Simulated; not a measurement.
# Li5Ge at 3 levels of theory: results, times and hardware

The system is a crystal of composition Li5Ge. A run at the r²SCAN level (6 atoms, 12×12×8 k mesh) needed 3.3 min, on 1 thread of an Intel Xeon at 2.7 GHz.

Cell: 6 atoms, space group P-62m, edges of 4.934, 4.934 and 4.630 Å, angles of 90°, 90° and 120°, 16.27 Å³ per atom. Single points with forces, stress, bands on a path, DOS, Bader charges, populations and fields on a grid, run with an electronic-structure code. Settings: a 12×12×8 k mesh; no spin polarisation. Hardware for each run: 1 thread of an Intel Xeon at 2.7 GHz.
- PBE (plane waves to 420 eV with PAW): 2.4 min; no gap, pressure 0.0 GPa, largest force 0.004 eV/Å
- PBEsol (plane waves to 420 eV with PAW): 2.2 min; no gap, pressure −0.6 GPa, largest force 0.015 eV/Å
- r²SCAN (plane waves to 500 eV with PAW): 3.3 min; no gap, pressure 0.0 GPa, largest force 0.053 eV/Å

No ratio to PBE is drawn for r²SCAN, since the runs differ in settings.

The r²SCAN run was launched with `dft run input.yaml --threads 1 --pin off --max-ram 2560MiB --backend cpu --events-out ev --progress --plain --runs-dir out`.

Each time is the wall time of a single run on a shared host, where other jobs can slow it. The program was a development build of December 2026, and later builds may differ in speed. The results hold for the settings shown, and need not be converged.
